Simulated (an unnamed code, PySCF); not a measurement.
Timings for C2H3BOS: BLYP, CCSD(T) and more

C2H3BOS (SMILES BOC#CS) has 8 atoms, and is taken here as neutral and with spin multiplicity 1. A run at the CCSD(T)/def2-TZVPP level (208 basis functions) finished in 1.8 min in the unnamed code, on 2 threads of an Arm Neoverse V1.

Neighbour distances include: C–S 1.68 Å, C–O 1.30 Å, B–O 1.37 Å, C–C 1.20 Å. Single points, run with the unnamed code. Hardware for each run: 2 threads of an Arm Neoverse V1.

Method      Basis                       Energy (hartree)  Correlation energy (hartree)  HOMO–LUMO gap (eV)  Dipole (D)  Wall time  Notes
BLYP-D4     def2-TZVPP (208 functions)  −576.25992        –                             3.26                –           3.4 s
revPBE-D4   def2-TZVPP (208 functions)  −576.18850        –                             3.32                –           3.6 s
B97M-V      def2-TZVPP (208 functions)  −576.18000        –                             3.70                –           12 s
r²SCAN-D4   def2-TZVPP (208 functions)  −576.16436        –                             3.78                1.23        6.5 s      also forces
HSE06-D4    def2-TZVPP (208 functions)  −575.92907        –                             4.54                –           4.8 s
PBE0-D4     def2-TZVPP (208 functions)  −575.94601        –                             5.30                –           4.5 s
r²SCAN0-D4  def2-TZVPP (208 functions)  −576.13571        –                             5.64                –           7.0 s
B2PLYP      def2-TZVPP (208 functions)  −576.02884        –                             –                   –           7.5 s      9 frozen orbitals
MP2         def2-QZVPP (388 functions)  −575.45897        −0.85893                      –                   –           30 s       9 frozen orbitals
RPA@PBE     def2-TZVPP (208 functions)  −575.81766        −1.29582                      –                   –           8.0 s      9 frozen orbitals
CCSD(T)     def2-TZVPP (208 functions)  −575.45055        −0.86971                      –                   –           1.8 min    9 frozen orbitals

With matching settings and hardware, B2PLYP/def2-TZVPP took about 2.2 times as long as BLYP-D4/def2-TZVPP, RPA@PBE/def2-TZVPP about 2.4 times and CCSD(T)/def2-TZVPP about 33 times. No ratio to BLYP-D4/def2-TZVPP is drawn for r²SCAN-D4/def2-TZVPP or MP2/def2-QZVPP, since the runs differ in settings.

The geometry is the same as above. Single points with forces, run with PySCF 2.14.0. Settings: def2-SVP (89 functions). Each run used 1 thread of an Intel Xeon at 2.5 GHz (Skylake/Cascade Lake).

Method  Energy (hartree)  HOMO–LUMO gap (eV)  Dipole (D)
BP86    −575.98943        3.38                1.29
HF      −574.23504        11.56               1.85
PBE0    −575.60142        5.38                1.45

With matching settings and hardware, PBE0 took about as long as BP86.

The CCSD(T)/def2-TZVPP run was launched with:
    dft run in.yaml --threads 2 --pin off --events-out ev --progress --plain --max-ram 4352MiB

Each time is the wall time of a single run on a shared host, where other jobs can slow it. The unnamed code was a development build of December 2026, and later builds may differ in speed. Unless noted, its times include a search for a lower state from other starts. The results hold for the settings shown, and need not be converged.
